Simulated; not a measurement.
# LiBSiH2I at 2 levels of theory: results, times and hardware

LiBSiH2I has 6 atoms, and is taken here with a charge of +1 and with spin multiplicity 1. A run at the r²SCAN-D4/def2-SVP level (77 basis functions) finished in 4.5 s, on 1 thread of an Intel Xeon at 2.5 GHz (Skylake/Cascade Lake). Every run below took under ten seconds.

Neighbour distances include: Si–I 2.63 Å, B–I 2.29 Å, B–Si 2.04 Å, Li–Si 2.69 Å. Single points, run with an electronic-structure code. Each one ran with 1 thread of an Intel Xeon at 2.5 GHz (Skylake/Cascade Lake).

| Method | Basis | Energy (hartree) | Wall time | Notes |
| --- | --- | --- | --- | --- |
| r²SCAN-D4 | def2-SVP (77 functions) | −620.46424 | 4.5 s | no search from other starts; core potential |
| HF | STO-3G (48 functions) | −7169.00267 | 1.8 s |  |

No cost ratio is given, since the runs differ in settings.

The r²SCAN-D4/def2-SVP run was launched with `dft run input.yaml --threads 1 --pin off --max-ram 2610MiB --events-out events.jsonl --progress --plain --runs-dir runs`.

Times are wall-clock times, each measured once on a host shared with other jobs, which makes it rough. The program was a development build of December 2026, and later builds may differ in speed. Unless noted, its times include a search for a lower state from other starts. The results hold for the settings shown, and need not be converged.
